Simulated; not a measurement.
# C2H4BF3O: results and run times by method

C2H4BF3O (SMILES CC(F)(F)OBF) has 11 atoms, and is taken here as neutral and with spin multiplicity 1. A run at the CCSD(T)/def2-SVP level (118 basis functions) finished in 27 s, on 2 threads of an Arm Neoverse V2. Every run below took under a minute.

Neighbour distances include: C–F 1.34 to 1.35 Å, C–O 1.38 Å, B–F 1.32 Å, B–O 1.35 Å. Single points, run with an electronic-structure code. Each run used 2 threads of an Arm Neoverse V2.
- MP2 (def2-TZVPP, 273 functions; 7 frozen orbitals): 7.8 s; energy −477.66788 hartree, correlation energy −1.40281 hartree
- CCSD(T) (def2-SVP, 118 functions; 7 frozen orbitals): 27 s; energy −476.83027 hartree, correlation energy −1.14620 hartree

No ratio is drawn from the two times, since the runs differ in settings.

Another geometry was used too. Neighbour distances include: C–F 1.36 Å, C–O 1.37 Å, B–F 1.32 Å, B–O 1.33 Å. Single point, run with an electronic-structure code. Settings: def2-SVP (118 functions); no search from other starts. r²SCAN-D4 took 2.0 s on 2 threads of an Arm Neoverse V2. Result: energy −477.75213 hartree, HOMO–LUMO gap 8.33 eV.

The CCSD(T)/def2-SVP run was launched with `dft run input.yaml --threads 2 --pin off --max-ram 5220MiB --events-out events.jsonl --progress --plain --runs-dir runs`.

Times are wall-clock times, each measured once on a host shared with other jobs, which makes it rough. The times of the program are those of a development build of December 2026. Unless noted, its times include a search for a lower state from other starts. Results belong to these settings; their convergence is not shown here.
